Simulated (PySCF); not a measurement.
# Timings for C6H8FN2: revPBE and PBE0

C6H8FN2 (SMILES Cc1cncc(F)[n+]1C) has 17 atoms, and is taken here with a charge of +1 and with spin multiplicity 1. A TDDFT calculation at the PBE0/def2-SVPD level (247 basis functions) needed 85 s in PySCF, on 1 thread of an Arm Neoverse N1. Every run below took under five minutes.

Neighbour distances: C–F 1.31 Å, C–N 1.31 to 1.45 Å, C–C 1.39 to 1.48 Å, C–H 1.08 to 1.09 Å. TDDFT calculations with polarisability, run with PySCF 2.14.0 (with in-house routines). Settings: density fitting. Each run used 1 thread of an Arm Neoverse N1.

| Method | Basis | Lowest singlet excitation (eV) | HOMO–LUMO gap (eV) | Wall time | Notes |
| --- | --- | --- | --- | --- | --- |
| revPBE | cc-pVDZ (166 functions) | 3.42 | 3.08 | 55 s | 6 singlets; Tamm–Dancoff |
| PBE0 | def2-SVPD (247 functions) | 3.81 | 5.52 | 85 s | 6 singlets and 2 triplets; also fields on a grid |

No cost ratio is given, since the runs differ in settings.

Times are wall-clock times, each measured once on a shared host, where other jobs can slow it. The results hold for the settings shown, and need not be converged.
